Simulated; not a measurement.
Sc2Zr6O15: results and run times by method

The system is a periodic cell of composition Sc2Zr6O15. A relaxation of cell and atoms at the r²SCAN level (23 atoms, 2×4×4 k mesh) finished in 1.9 min, on 8 threads of an AMD EPYC 7R43 (Zen 3). Every run below took under five minutes.

Starting cell: 23 atoms, space group P2, edges of 10.124, 5.062 and 5.203 Å, angles of 90°, 11.59 Å³ per atom. Relaxations of cell and atoms, run with an electronic-structure code. Settings: a 2×4×4 k mesh; no spin polarisation.

Method  Basis                         Relaxed volume (Å³/atom)  Gap (eV)  Wall time  Hardware
PBE     PAW (an earlier set), 420 eV  11.83                     3.30      1.7 min    8 threads, Intel Xeon Platinum 8375C (Ice Lake)
PBEsol  PAW (an earlier set), 420 eV  11.40                     3.21      84 s       8 threads, Intel Xeon Platinum 8375C (Ice Lake)
r²SCAN  PAW (an earlier set), 500 eV  11.59                     3.71      1.9 min    8 threads, AMD EPYC 7R43 (Zen 3)

No ratio to PBE is drawn for r²SCAN, since the runs differ in hardware and settings.

The r²SCAN run was launched with:
    dft run input.yaml --threads 8 --pin off --max-ram 24576MiB --backend cpu --events-out ev --progress --plain --runs-dir out

Each time is the wall time of a single run on a shared host, where other jobs can slow it. The times of the program are those of a development build of December 2026. Gaps are read on the k mesh, which can miss the band edges. Results belong to these settings; their convergence is not shown here.
